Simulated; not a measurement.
C3HF5 at 11 levels of theory: results, times and hardware

C3HF5 (SMILES FC(F)=CC(F)(F)F) has 9 atoms, and is taken here as neutral and with spin multiplicity 1. A run at the CCSD(T)/def2-TZVPP level (262 basis functions) took 8.5 min, on 4 threads of an Arm Neoverse V1.

Neighbour distances: C–F 1.30 to 1.34 Å, C–C 1.32 to 1.48 Å, C–H 1.08 Å. Single points, run with an electronic-structure code. Each run used 4 threads of an Arm Neoverse V1.

Method     Basis                       Energy (hartree)  Correlation energy (hartree)  HOMO–LUMO gap (eV)  Dipole (D)  Wall time  Notes
LDA        def2-TZVPP (262 functions)  −610.20644        –                             5.65                –           1.4 s
revPBE-D4  def2-TZVPP (262 functions)  −614.20330        –                             5.76                –           2.4 s
B97M-V     def2-TZVPP (262 functions)  −614.20999        –                             6.43                –           10 s
r²SCAN-D4  def2-TZVPP (262 functions)  −614.12340        –                             6.24                1.67        5.5 s      also forces
HSE06-D4   def2-TZVPP (262 functions)  −613.75951        –                             7.36                –           3.7 s
LC-ωPBE    def2-TZVPP (262 functions)  −614.03591        –                             13.31               –           2.8 s
PBE0-D4    def2-TZVPP (262 functions)  −613.78520        –                             8.15                –           3.4 s
B2PLYP     def2-TZVPP (262 functions)  −614.02438        –                             –                   –           7.0 s      8 frozen orbitals
MP2        def2-QZVPP (486 functions)  −613.49833        −1.84608                      –                   –           26 s       8 frozen orbitals
RPA@PBE    def2-TZVPP (262 functions)  −614.06923        −2.54532                      –                   –           7.0 s      8 frozen orbitals
CCSD(T)    def2-TZVPP (262 functions)  −613.39080        −1.76465                      –                   –           8.5 min    8 frozen orbitals

With matching settings and hardware, B2PLYP/def2-TZVPP took about 5.2 times as long as LDA/def2-TZVPP, RPA@PBE/def2-TZVPP about 5.2 times and CCSD(T)/def2-TZVPP about 380 times. No ratio to LDA/def2-TZVPP is drawn for r²SCAN-D4/def2-TZVPP or MP2/def2-QZVPP, since the runs differ in settings.

The CCSD(T)/def2-TZVPP run was launched with:
    dft run in.yaml --threads 4 --pin off --events-out ev --progress --plain --max-ram 11315MiB

Times are wall-clock times, each measured once on a shared host, where other jobs can slow it. The times of the program are those of a development build of December 2026. Unless noted, its times include a search for a lower state from other starts. Results belong to these settings; their convergence is not shown here.
